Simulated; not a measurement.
# Timings for Al2H2OClF: r²SCAN and PBE0

Al2H2OClF (SMILES [F][AlH][O][AlH][Cl]) has 7 atoms, and is taken here as neutral and with spin multiplicity 3, which need not be its ground state. A run at the PBE0/def2-TZVPD level (230 basis functions) needed 60 s, on 2 threads of an Intel Xeon Platinum 8259CL (Cascade Lake). Every run below took under five minutes.

Neighbour distances: Al–Cl 2.11 Å, Al–F 1.67 Å, Al–O 1.69 Å, Al–H 1.56 Å. Single point, run with an electronic-structure code. Settings: def2-TZVPD (230 functions); unrestricted. PBE0 took 60 s on 2 threads of an Intel Xeon Platinum 8259CL (Cascade Lake). Result: energy −1120.90809 hartree.

Another geometry was used too. Neighbour distances: Al–Cl 2.02 Å, Al–F 1.65 Å, Al–O 1.68 to 1.69 Å, Al–H 1.50 to 1.51 Å. Single point, computed with an electronic-structure code. Settings: def2-SVP (92 functions); unrestricted; no search from other starts. r²SCAN-D4 took 4.2 s on 2 threads of an Intel Xeon Platinum 8259CL (Cascade Lake). Result: energy −1120.75142 hartree.

The PBE0/def2-TZVPD run was launched with `dft run input.yaml --threads 2 --pin off --max-ram 4350MiB --events-out events.jsonl --progress --plain --runs-dir runs`.

Each time is the wall time of a single run on a shared host, where other jobs can slow it. The program was a development build of December 2026, and later builds may differ in speed. Unless noted, its times include a search for a lower state from other starts. Results belong to these settings; their convergence is not shown here.
